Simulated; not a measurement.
How long does CCSD(T) take for B5P5?

B5P5 has 10 atoms, and is taken here as neutral and with spin multiplicity 5, which need not be its ground state. A run at the CCSD(T)/def2-SVP level (160 basis functions) needed 2.1 min, on 4 threads of an Arm Neoverse V2, building on an earlier run. Every run below took under five minutes.

Neighbour distances: P–P 2.19 Å, B–P 1.76 to 1.98 Å, B–B 1.63 to 1.87 Å. Single points, computed with an electronic-structure code. Settings: unrestricted; no search from other starts. Each run used 4 threads of an Arm Neoverse V2.

Method     Basis                      Energy (hartree)  Correlation energy (hartree)  Wall time  Notes
PBE-D4     def2-TZVP (340 functions)  −1830.08726       –                             13 s       started from an earlier run
B97M-V     def2-TZVP (340 functions)  −1830.66584       –                             49 s       started from an earlier run
r²SCAN-D4  def2-TZVP (340 functions)  −1830.83181       –                             32 s       started from an earlier run
HF         STO-3G (70 functions)      −1806.27872       –                             1.8 s
B3LYP-D4   def2-TZVP (340 functions)  −1831.12069       –                             41 s       started from an earlier run
PBE0-D4    def2-TZVP (340 functions)  −1830.22417       –                             43 s       started from an earlier run
MP2        def2-TZVP (340 functions)  −1828.20628       −1.15679                      31 s       30 frozen orbitals; started from an earlier run
CCSD(T)    def2-SVP (160 functions)   −1827.41229       −1.07900                      2.1 min    30 frozen orbitals; started from an earlier run

No ratio to PBE-D4/def2-TZVP is drawn for the higher levels, because of different settings or a start from an earlier run. ⟨S²⟩ of the unrestricted determinant reaches 6.30, against 6.00 for a pure spin state.

The CCSD(T)/def2-SVP run was launched with:
    dft run in.yaml --threads 4 --pin off --events-out ev --progress --plain --max-ram 6963MiB

Times are wall-clock times, each measured once on a host shared with other jobs, which makes it rough. The times of the program are those of a development build of December 2026. Results belong to these settings; their convergence is not shown here.
